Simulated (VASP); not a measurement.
The cost of calculations on PbI

The system is a periodic cell of composition PbI. A run at the r²SCAN level (2 atoms, 6×6×5 k mesh) finished in 3.0 min in VASP, with 1 MPI rank on an Intel Xeon. Every run below took under five minutes.

Cell: 2 atoms, edges of 3.490, 3.490 and 3.949 Å, angles of 90°, 24.06 Å³ per atom. Single points with forces and stress, computed with VASP 6.6.1. Settings: no spin polarisation. Each one ran with 1 MPI rank on an Intel Xeon.

Method  Basis                  k mesh   Gap (eV)  Pressure (GPa)  Largest force (eV/Å)  Wall time
PBE     PAW (I, Pb_d), 500 eV  11×11×9  none      436.9           309.513               3.8 min
r²SCAN  PAW (I, Pb_d), 550 eV  6×6×5    none      433.8           306.382               3.0 min

No cost ratio is given, since the runs differ in settings. The forces show that the atoms are well away from equilibrium. The time of r²SCAN includes a first step with PBE, which took 45 s.

Each step of the r²SCAN run was launched with:
    mpirun -np 1 vasp_std > vasp.out

Times are wall-clock times, each measured once on a host shared with other jobs, which makes it rough. Results belong to these settings; their convergence is not shown here.
